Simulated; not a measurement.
What HF and PBE0 cost for SiH2Cl3F

SiH2Cl3F has 7 atoms, and is taken here as neutral and with spin multiplicity 1. A geometry optimisation at the PBE0/6-31G level (65 basis functions) needed 71 s, on 1 thread of an Arm Neoverse V2. Every run below took under five minutes.

Neighbour distances at the start: Si–Cl 2.14 to 2.15 Å, Si–H 1.45 Å, F–H 0.92 Å. No bond of normal length joins SiHCl3 and HF, which come within 1.93 Å. Geometry optimisation, run with an electronic-structure code. Settings: 6-31G (65 functions). PBE0 took 71 s on 1 thread of an Arm Neoverse V2. Result: energy −1770.39872 hartree, dipole 2.83 D.

Neighbour distances at the start: Si–Cl 2.03 to 2.05 Å, Si–H 1.46 Å, F–H 0.92 Å. No bond of normal length joins SiHCl3 and HF, which come within 1.87 Å. Geometry optimisation, computed with an electronic-structure code. Settings: 6-31G* (95 functions). HF took 19 s on 2 threads of an Arm Neoverse V1. Result: energy −1768.10199 hartree, dipole 3.65 D.

The PBE0/6-31G run was launched with:
    dft run input.yaml --threads 1 --pin off --max-ram 2048MiB --backend cpu --events-out ev --progress --plain --runs-dir out

Times are wall-clock times, each measured once on a shared host, where other jobs can slow it. The times of the program are those of a development build of December 2026. Unless noted, its times include a search for a lower state from other starts. Results belong to these settings; their convergence is not shown here.
